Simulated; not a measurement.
# YSi23HO48: results and run times by method

The system is a supercell of composition YSi23HO48 with a charge of −1 per cell. A run at the HSE06 level (73 atoms, 1×1×1 k mesh) finished in 2.4 min, on 8 threads of an Arm Neoverse V2, building on an earlier run. Every run below took under five minutes.

Cell: 73 atoms, edges of 10.042, 10.042 and 11.019 Å, angles of 90°, 90° and 120°, 13.18 Å³ per atom. Single points with forces, run with an electronic-structure code. Settings: spin-polarised; total moment held. Each one ran with 8 threads of an Arm Neoverse V2.

| Method | Basis | k mesh | Gap (eV) | Largest force (eV/Å) | Net moment (μB) | Wall time | Notes |
| --- | --- | --- | --- | --- | --- | --- | --- |
| PBE | PAW (an earlier set), 420 eV | 2×2×2 shifted | none | 0.482 | 1.00 | 2.0 min | started from an earlier run; also populations, field gradients and analysis of states |
| r²SCAN | PAW (an earlier set), 500 eV | 1×1×1 | 0.10 | 0.517 | 1.00 | 32 s |  |
| HSE06 | PAW (an earlier set), 420 eV | 1×1×1 | 0.32 | 0.606 | 1.00 | 2.4 min | started from an earlier run; also populations, field gradients and analysis of states |

No ratio to PBE is drawn for r²SCAN or HSE06, since the runs differ in settings. At one k point in this cell, the results of HSE06 may be off.

The HSE06 run was launched with `dft run input.yaml --threads 8 --pin off --max-ram 19783MiB --backend cpu --events-out ev --progress --plain --runs-dir out`.

Each time is the wall time of a single run on a host shared with other jobs, which makes it rough. The program was a development build of December 2026, and later builds may differ in speed. With spin, its times can include a search for a lower state. Gaps lie between the cell's highest filled and lowest empty level on the k mesh. The 1×1×1 mesh is coarse, and a denser one would cost more. The results hold for the settings shown, and need not be converged.
